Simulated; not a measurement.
# How long does CCSD(T) take for C6H18BN?

C6H18BN has 26 atoms, and is taken here as neutral and with spin multiplicity 1. A run at the CCSD(T)/def2-TZVPP level finished in 65 s, on one NVIDIA H100 GPU and 5 threads of an AMD EPYC 7R13 (Zen 3). Every run below took under five minutes.

Neighbour distances: C–N 1.47 Å, B–N 1.74 Å, B–C 1.63 Å, C–H 1.10 to 1.11 Å. Single points, run with an electronic-structure code. Settings: def2-TZVPP. Hardware for each run: one NVIDIA H100 GPU and 5 threads of an AMD EPYC 7R13 (Zen 3).

| Method | Energy (hartree) | Dipole (D) | Wall time | Notes |
| --- | --- | --- | --- | --- |
| PBE-D4 | −318.76988 | 4.32 | 11 s | also forces |
| r²SCAN-D4 | −319.01814 | 4.37 | 9.9 s | also forces |
| B3LYP-D4 | −319.26993 | 4.45 | 21 s | also forces |
| PBE0-D4 | −318.83105 | 4.40 | 16 s | also forces |
| ωB97M-V | −319.02622 | 4.45 | 16 s | also forces |
| PBE-QIDH | −318.77786 | – | 9.7 s |  |
| MP2 | −318.36857 | – | 19 s |  |
| CCSD(T) | −318.51683 | – | 65 s |  |

No ratio to PBE-D4 is drawn for the higher levels, because of different settings or a GPU on a shared host. A busy host probably lengthened several of these runs.

Each time is the wall time of a single run on a host shared with other jobs, which makes it rough. Other jobs may have used the GPU too. The program was a development build of December 2026, and later builds may differ in speed. Unless noted, its times include a search for a lower state from other starts. The results hold for the settings shown, and need not be converged.
